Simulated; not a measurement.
# How long does HSE06 take for CoSi127?

The system is a supercell of composition CoSi127 with a charge of +1 per cell. A run at the HSE06 level (128 atoms, 1×1×1 shifted k mesh) needed 51 s, on one NVIDIA H100 GPU and 4 threads of an AMD EPYC 7R13 (Zen 3), building on an earlier run. Every run below took under a minute.

Cell: 128 atoms, edges of 15.471 Å, angles of 60°, 20.46 Å³ per atom. Single points with forces, run with an electronic-structure code. Settings: no spin polarisation. Each run used one NVIDIA H100 GPU and 4 threads of an AMD EPYC 7R13 (Zen 3).

| Method | Basis | k mesh | Gap (eV) | Largest force (eV/Å) | Wall time | Notes |
| --- | --- | --- | --- | --- | --- | --- |
| PBE | PAW (an earlier set), 420 eV | 2×2×2 shifted | 0.29 | 0.085 | 27 s | started from an earlier run; also populations and analysis of states |
| r²SCAN | PAW (an earlier set), 500 eV | 2×2×2 shifted | 0.38 | 0.098 | 15 s |  |
| HSE06 | PAW (an earlier set), 420 eV | 1×1×1 shifted | 1.02 | 0.161 | 51 s | started from an earlier run; also populations and analysis of states |

No ratio to PBE is drawn for r²SCAN or HSE06, since the runs differ in settings.

Times are wall-clock times, each measured once on a shared host, where other jobs can slow it. Other jobs may have used the GPU too. The program was a development build of December 2026, and later builds may differ in speed. Gaps lie between the cell's highest filled and lowest empty level on the k mesh. The results hold for the settings shown, and need not be converged.
